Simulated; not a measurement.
# CH7AlOSSi at 2 levels of theory: results, times and hardware

CH7AlOSSi has 12 atoms, and is taken here with a charge of +1 and with spin multiplicity 2. A run at the B3LYP-D3(BJ)/def2-mTZVP level (130 basis functions) needed 2.7 s, on 4 threads of an AMD EPYC 9R45 (Zen 5). Every run below took under ten seconds.

Neighbour distances include: Al–S 2.50 Å, C–S 1.91 Å, Si–O 1.66 Å, Al–C 1.97 Å. Single point, computed with an electronic-structure code. Settings: def2-mTZVP (130 functions); restricted open-shell. B3LYP-D3(BJ) took 2.7 s on 4 threads of an AMD EPYC 9R45 (Zen 5). Result: energy −1047.44850 hartree.

Another geometry was used too. Neighbour distances include: Al–S 2.59 Å, C–S 2.13 Å, Si–O 2.09 Å, Al–C 1.84 Å. The geometry need not be a minimum. Single point, computed with an electronic-structure code. Settings: def2-SVP (117 functions); restricted open-shell; scalar-relativistic. SVWN5 took 1.9 s on 4 threads of an AMD EPYC 9R45 (Zen 5). Result: energy −1044.16569 hartree.

The B3LYP-D3(BJ)/def2-mTZVP run was launched with `dft run in.yaml --threads 4 --pin off --events-out ev --progress --plain --max-ram 10444MiB`.

Times are wall-clock times, each measured once on a host shared with other jobs, which makes it rough. The program was a development build of December 2026, and later builds may differ in speed. Unless noted, its times include a search for a lower state from other starts. The results hold for the settings shown, and need not be converged.
